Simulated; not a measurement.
# How long does r²SCAN take for CH4GaLi?

CH4GaLi has 7 atoms, and is taken here as neutral and with spin multiplicity 1. A run at the r²SCAN-D4/def2-SVP level (75 basis functions) finished in 2.5 s, on 1 thread of an Arm Neoverse V1. Every run below took under ten seconds.

Neighbour distances: Ga–C 2.14 Å, Li–C 2.32 Å, C–H 1.10 to 1.11 Å, Li–H 1.40 Å. Single points, run with an electronic-structure code. Hardware for each run: 1 thread of an Arm Neoverse V1.

| Method | Basis | Energy (hartree) | Wall time | Notes |
| --- | --- | --- | --- | --- |
| r²SCAN-D4 | def2-SVP (75 functions) | −1972.48488 | 2.5 s | no search from other starts |
| HF | STO-3G (32 functions) | −1947.83221 | 0.66 s |  |

No cost ratio is given, since the runs differ in settings.

The r²SCAN-D4/def2-SVP run was launched with `dft run input.yaml --threads 1 --pin off --max-ram 2610MiB --events-out events.jsonl --progress --plain --runs-dir runs`.

Times are wall-clock times, each measured once on a host shared with other jobs, which makes it rough. The program was a development build of December 2026, and later builds may differ in speed. Unless noted, its times include a search for a lower state from other starts. The results hold for the settings shown, and need not be converged.
